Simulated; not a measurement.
The cost of calculations on GeSiNH5F2

GeSiNH5F2 (SMILES N[SiH](F)[GeH2][F]) has 10 atoms, and is taken here as neutral and with spin multiplicity 1. A run at the r²SCAN-D4/def2-SVP level (117 basis functions) needed 2.1 s, on 2 threads of an Intel Xeon Platinum 8259CL (Cascade Lake). Every run below took under ten seconds.

Neighbour distances include: Ge–Si 2.34 Å, Ge–F 1.78 Å, Si–F 1.61 Å, Si–N 1.71 Å. Single points, computed with an electronic-structure code. Hardware for each run: 2 threads of an Intel Xeon Platinum 8259CL (Cascade Lake).

Method     Basis                     Energy (hartree)  HOMO–LUMO gap (eV)  Wall time  Notes
r²SCAN-D4  def2-SVP (117 functions)  −2623.35274       5.06                2.1 s      no search from other starts
HF         STO-3G (47 functions)     −2590.13571       –                   0.41 s

No cost ratio is given, since the runs differ in settings.

The r²SCAN-D4/def2-SVP run was launched with:
    dft run input.yaml --threads 2 --pin off --max-ram 4350MiB --events-out events.jsonl --progress --plain --runs-dir runs

Each time is the wall time of a single run on a host shared with other jobs, which makes it rough. The times of the program are those of a development build of December 2026. Unless noted, its times include a search for a lower state from other starts. The results hold for the settings shown, and need not be converged.
